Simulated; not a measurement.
What BLYP and CCSD(T) cost for C2H5NOSn

C2H5NOSn (SMILES [CH3][SnH2][N]=C=O) has 10 atoms, and is taken here as neutral and with spin multiplicity 1. A run at the CCSD(T)/def2-TZVPP level (244 basis functions) finished in 3.5 s, on one NVIDIA H100 GPU and 2 threads of an AMD EPYC 7R13 (Zen 3).

Neighbour distances include: Sn–N 2.03 Å, Sn–C 2.12 Å, C–O 1.17 Å, C–N 1.20 Å. Single points, run with an electronic-structure code. Settings: core potential.

Method      Basis                       Energy (hartree)  Correlation energy (hartree)  HOMO–LUMO gap (eV)  Dipole (D)  Wall time  Hardware                                            Notes
BLYP-D4     def2-TZVPP (244 functions)  −423.50223        –                             5.45                –           2.9 s      2 threads, AMD EPYC 7R13 (Zen 3)
revPBE-D4   def2-TZVPP (244 functions)  −423.60568        –                             5.54                –           2.8 s      2 threads, AMD EPYC 7R13 (Zen 3)
B97M-V      def2-TZVPP (244 functions)  −423.57511        –                             6.03                –           9.5 s      2 threads, AMD EPYC 7R13 (Zen 3)
r²SCAN-D4   def2-TZVPP (244 functions)  −423.56866        –                             6.17                4.03        5.5 s      2 threads, AMD EPYC 7R13 (Zen 3)                    also forces
HSE06-D4    def2-TZVPP (244 functions)  −423.35604        –                             6.88                –           4.1 s      2 threads, AMD EPYC 7R13 (Zen 3)
PBE0-D4     def2-TZVPP (244 functions)  −423.36880        –                             7.64                –           4.0 s      2 threads, AMD EPYC 7R13 (Zen 3)
r²SCANh-D4  def2-TZVPP (244 functions)  −423.54371        –                             6.95                –           6.0 s      2 threads, AMD EPYC 7R13 (Zen 3)
B2PLYP      def2-TZVPP (244 functions)  −423.23071        –                             –                   –           7.5 s      2 threads, AMD EPYC 7R13 (Zen 3)                    8 frozen orbitals
MP2         def2-QZVPP (460 functions)  −422.77029        −1.34135                      –                   –           3.3 s      1 × NVIDIA H100 + 2 threads, AMD EPYC 7R13 (Zen 3)  8 frozen orbitals
RPA@PBE     def2-TZVPP (244 functions)  −422.99779        −1.64850                      –                   –           7.5 s      2 threads, AMD EPYC 7R13 (Zen 3)                    8 frozen orbitals
CCSD(T)     def2-TZVPP (244 functions)  −422.55102        −1.13330                      –                   –           3.5 s      1 × NVIDIA H100 + 2 threads, AMD EPYC 7R13 (Zen 3)  8 frozen orbitals

On like hardware and at like settings, PBE0-D4/def2-TZVPP took about 1.4 times as long as BLYP-D4/def2-TZVPP, B2PLYP/def2-TZVPP about 2.6 times and RPA@PBE/def2-TZVPP about 2.6 times. No ratio to BLYP-D4/def2-TZVPP is drawn for r²SCAN-D4/def2-TZVPP, MP2/def2-QZVPP or CCSD(T)/def2-TZVPP, since the runs differ in hardware or settings.

The CCSD(T)/def2-TZVPP run was launched with:
    dft run in.yaml --threads 2 --pin off --events-out ev --progress --plain --max-ram 22528MiB --backend cuda --devices 0, --max-vram 18GiB

Each time is the wall time of a single run on a shared host, where other jobs can slow it. Other jobs may have used the GPU too. The times of the program are those of a development build of December 2026. Unless noted, its times include a search for a lower state from other starts. The results hold for the settings shown, and need not be converged.
